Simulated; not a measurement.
# C4H5BO2 at 3 levels of theory: results, times and hardware

C4H5BO2 (SMILES OB1C=CC=C1O) has 12 atoms, and is taken here as neutral and with spin multiplicity 1. A run at the CCSD(T)/def2-SVP level (123 basis functions) needed 9.6 s, on 2 threads of an Intel Xeon 6975P-C (Granite Rapids). Every run below took under ten seconds.

Neighbour distances include: C–O 1.34 Å, B–O 1.34 Å, C–C 1.35 to 1.49 Å, B–C 1.57 to 1.61 Å. Single points, computed with an electronic-structure code. Each one ran with 2 threads of an Intel Xeon 6975P-C (Granite Rapids).
- MP2 (def2-TZVPP, 287 functions; 7 frozen orbitals): 6.9 s; energy −330.12215 hartree, correlation energy −1.18744 hartree
- CCSD(T) (def2-SVP, 123 functions; 7 frozen orbitals): 9.6 s; energy −329.59171 hartree, correlation energy −1.03756 hartree

No ratio is drawn from the two times, since the runs differ in settings.

Another geometry was used too. Neighbour distances include: C–O 1.35 Å, B–O 1.32 Å, C–C 1.34 to 1.47 Å, B–C 1.58 to 1.61 Å. Single point, run with an electronic-structure code. Settings: def2-SVP (123 functions); no search from other starts. r²SCAN-D4 took 1.1 s on 2 threads of an Intel Xeon 6975P-C (Granite Rapids). Result: energy −330.30770 hartree, HOMO–LUMO gap 2.14 eV.

The CCSD(T)/def2-SVP run was launched with `dft run input.yaml --threads 2 --pin off --max-ram 5220MiB --events-out events.jsonl --progress --plain --runs-dir runs`.

Times are wall-clock times, each measured once on a shared host, where other jobs can slow it. The program was a development build of December 2026, and later builds may differ in speed. Unless noted, its times include a search for a lower state from other starts. Results belong to these settings; their convergence is not shown here.
